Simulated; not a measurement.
# CHClGe at 12 levels of theory: results, times and hardware

CHClGe has 4 atoms, and is taken here with a charge of +1 and with spin multiplicity 2. A run at the CCSDT(Q)/cc-pVDZ level (64 basis functions) took 6.6 min, on 1 thread of an Intel Xeon at 2.5 GHz.

Neighbour distances: Ge–C 1.81 Å, C–Cl 1.73 Å, C–H 1.09 Å. Single points, run with an electronic-structure code. Settings: cc-pVDZ (64 functions). Hardware for each run: 1 thread of an Intel Xeon at 2.5 GHz.

| Method | Energy (hartree) | Correlation energy (hartree) | Wall time | Notes |
| --- | --- | --- | --- | --- |
| BLYP | −2575.56309 | – | 23 s | unrestricted |
| PBE | −2574.96226 | – | 18 s | unrestricted |
| r²SCAN | −2575.44119 | – | 35 s | unrestricted |
| HF | −2572.95054 | – | 18 s | unrestricted |
| B3LYP | −2575.57242 | – | 19 s | unrestricted |
| PBE0 | −2575.04964 | – | 22 s | unrestricted |
| ωB97M-V | −2575.36124 | – | 29 s | unrestricted |
| B2PLYP | −2574.90862 | – | 51 s | 20 frozen orbitals; unrestricted |
| RPA@PBE | −2573.44399 | −0.53239 | 26 s | 20 frozen orbitals; unrestricted |
| MRCISD+Q(9,9) | −2573.30142 | – | 71 s | frozen core; restricted open-shell |
| CCSD(T) | −2573.30213 | −0.35159 | 2.1 min | 20 frozen orbitals; unrestricted |
| CCSDT(Q) | −2573.30439 | −0.35385 | 6.6 min | 20 frozen orbitals; unrestricted |

No ratio to PBE is drawn for the higher levels, because of different settings or searches for a lower state. CCSDT(Q) lies 2.26 millihartree below CCSD(T). A busy host probably lengthened several of these runs.

The CCSDT(Q) run was launched with `dft run in.yaml --threads 1 --pin off --events-out ev --progress --plain --max-ram 2393MiB`.

Each time is the wall time of a single run on a host shared with other jobs, which makes it rough. The program was a development build of December 2026, and later builds may differ in speed. Unless noted, its times include a search for a lower state from other starts. Results belong to these settings; their convergence is not shown here.
